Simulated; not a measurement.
# The cost of calculations on Si24H30

Si24H30 has 54 atoms, and is taken here as neutral and with spin multiplicity 1. A run at the PBE0-D4/def2-SVP level (582 basis functions) finished in 8.0 s, on one NVIDIA H100 GPU and 2 threads of an AMD EPYC 7R13 (Zen 3), building on an earlier run. Every run below took under a minute.

Neighbour distances: Si–Si 2.35 to 2.37 Å, Si–H 1.51 Å. Single points, run with an electronic-structure code. Settings: no search from other starts; density fitting. Hardware for each run: one NVIDIA H100 GPU and 2 threads of an AMD EPYC 7R13 (Zen 3).

| Method | Basis | Energy (hartree) | HOMO–LUMO gap (eV) | Dipole (D) | Wall time | Notes |
| --- | --- | --- | --- | --- | --- | --- |
| PBE-D4 | def2-SVP (582 functions) | −6960.56490 | 3.75 | 0.04 | 11 s | started from an earlier run; also forces |
| r²SCAN-D4 | def2-SVP (582 functions) | −6963.48420 | 4.10 | – | 10 s | started from an earlier run |
| PBE0-D4 | def2-SVP (582 functions) | −6961.27459 | 5.35 | – | 8.0 s | started from an earlier run |
| ωB97M-V | cc-pVDZ (582 functions) | −6965.61809 | – | 0.08 | 25 s | also forces |

No ratio to PBE-D4/def2-SVP is drawn for r²SCAN-D4/def2-SVP, PBE0-D4/def2-SVP or ωB97M-V/cc-pVDZ, since the runs differ in settings.

The PBE0-D4/def2-SVP run was launched with `dft run in.yaml --threads 2 --pin off --events-out ev --progress --plain --max-ram 22528MiB --backend cuda --devices 0, --max-vram 18GiB`.

Each time is the wall time of a single run on a shared host, where other jobs can slow it. Other jobs may have used the GPU too. The program was a development build of December 2026, and later builds may differ in speed. The results hold for the settings shown, and need not be converged.
